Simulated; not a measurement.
# C2H10OSi2 at 8 levels of theory: results, times and hardware

C2H10OSi2 has 15 atoms, and is taken here with a charge of +1 and with spin multiplicity 2. A run at the CCSD(T)/def2-TZVPP level (317 basis functions) finished in 42 s, on one NVIDIA H100 GPU and 2 threads of an AMD EPYC 7R13 (Zen 3). Every run below took under a minute.

Neighbour distances include: Si–O 1.65 Å, Si–C 1.87 to 1.88 Å, C–C 1.53 Å, Si–H 1.48 to 1.49 Å. Single points, run with an electronic-structure code. Settings: unrestricted. Each run used one NVIDIA H100 GPU and 2 threads of an AMD EPYC 7R13 (Zen 3).

| Method | Basis | Energy (hartree) | Correlation energy (hartree) | Wall time | Notes |
| --- | --- | --- | --- | --- | --- |
| PBE-D4 | def2-TZVPP (317 functions) | −735.71665 | – | 9.6 s |  |
| r²SCAN-D4 | def2-TZVPP (317 functions) | −736.06811 | – | 12 s |  |
| B3LYP-D4 | def2-TZVPP (317 functions) | −736.27063 | – | 11 s |  |
| PBE0-D4 | def2-TZVPP (317 functions) | −735.77924 | – | 9.0 s |  |
| ωB97M-V | def2-TZVPP (317 functions) | −736.06384 | – | 25 s |  |
| B2PLYP | def2-TZVPP (317 functions) | −735.82161 | – | 20 s | 13 frozen orbitals |
| MP2 | def2-QZVPP (611 functions) | −734.96603 | −0.88101 | 19 s | 13 frozen orbitals |
| CCSD(T) | def2-TZVPP (317 functions) | −734.98566 | −0.92700 | 42 s | 13 frozen orbitals |

No ratio to PBE-D4/def2-TZVPP is drawn for the higher levels, because of different settings or searches for a lower state. A busy host probably lengthened the runs of PBE0-D4/def2-TZVPP and B2PLYP/def2-TZVPP.

The CCSD(T)/def2-TZVPP run was launched with `dft run in.yaml --threads 2 --pin off --events-out ev --progress --plain --max-ram 32768MiB --backend cuda --devices 0, --max-vram 18GiB`.

Times are wall-clock times, each measured once on a shared host, where other jobs can slow it. Other jobs may have used the GPU too. The program was a development build of December 2026, and later builds may differ in speed. Unless noted, its times include a search for a lower state from other starts. Results belong to these settings; their convergence is not shown here.
